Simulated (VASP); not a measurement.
# What PBEsol and r²SCAN cost for Zr3W4S14

The system is an interface cell of composition Zr3W4S14. A run at the r²SCAN+rVV10 level (21 atoms, 6×6×1 k mesh) took 3.3 h in VASP, with 1 MPI rank on an AMD EPYC (Zen 5).

Cell: 21 atoms, edges of 6.270, 6.270 and 24.240 Å, angles of 90°, 90° and 120°. Single point with forces, stress and fields on a grid, run with VASP 6.6.1. Settings: plane waves to 400 eV with PAW (S, W_sv, Zr_sv); a 6×6×1 k mesh; no spin polarisation. PBEsol-D4 took 51 min with 1 MPI rank on an Intel Xeon. Result: gap 0.46 eV, largest force 0.020 eV/Å.

Another structure of this composition: 21 atoms, edges of 6.355, 6.355 and 24.240 Å, angles of 90°, 90° and 120°. Single point with forces and stress, computed with VASP 6.6.1. Settings: plane waves to 440 eV with PAW (S, W_sv, Zr_sv); a 6×6×1 k mesh; no spin polarisation. r²SCAN+rVV10 took 3.3 h with 1 MPI rank on an AMD EPYC (Zen 5). Result: gap 0.62 eV, largest force 0.045 eV/Å.

The time of r²SCAN+rVV10 includes a first step with PBE, which took 49 min.

Each step of the r²SCAN+rVV10 run was launched with `mpirun -np 1 vasp_std > vasp.out`.

Times are wall-clock times, each measured once on a host shared with other jobs, which makes it rough. Gaps lie between the cell's highest filled and lowest empty level on the k mesh. Results belong to these settings; their convergence is not shown here.
